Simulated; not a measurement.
# Hf8O16Cl: results and run times by method

The system is a supercell of composition Hf8O16Cl with a charge of +1 per cell. A run at the HSE06 level (25 atoms, 1×1×1 shifted k mesh) needed 20 s, on one NVIDIA H100 GPU and 2 threads of an AMD EPYC 7R13 (Zen 3), building on an earlier run.

Cell: 25 atoms, edges of 7.192, 7.352 and 7.330 Å, angles of 58.7°, 60.8° and 60.5°, 10.95 Å³ per atom. Single points with forces, computed with an electronic-structure code. Settings: a 1×1×1 shifted k mesh; no spin polarisation. Hardware for each run: one NVIDIA H100 GPU and 2 threads of an AMD EPYC 7R13 (Zen 3).

| Method | Basis | Gap (eV) | Largest force (eV/Å) | Wall time | Notes |
| --- | --- | --- | --- | --- | --- |
| PBE | PAW (an earlier set), 550 eV | 3.16 | 0.026 | 5.9 s |  |
| r²SCAN | PAW (an earlier set), 500 eV | 3.57 | 0.315 | 6.0 s |  |
| HSE06 | PAW (an earlier set), 420 eV | 4.84 | 0.934 | 20 s | started from an earlier run; also populations and analysis of states |

No ratio to PBE is drawn for r²SCAN or HSE06, since the runs differ in settings. At one k point in this cell, the results of HSE06 may be off.

Each time is the wall time of a single run on a shared host, where other jobs can slow it. Other jobs may have used the GPU too. The times of the program are those of a development build of December 2026. Gaps lie between the cell's highest filled and lowest empty level on the k mesh. The 1×1×1 mesh is coarse, and a denser one would cost more. The results hold for the settings shown, and need not be converged.
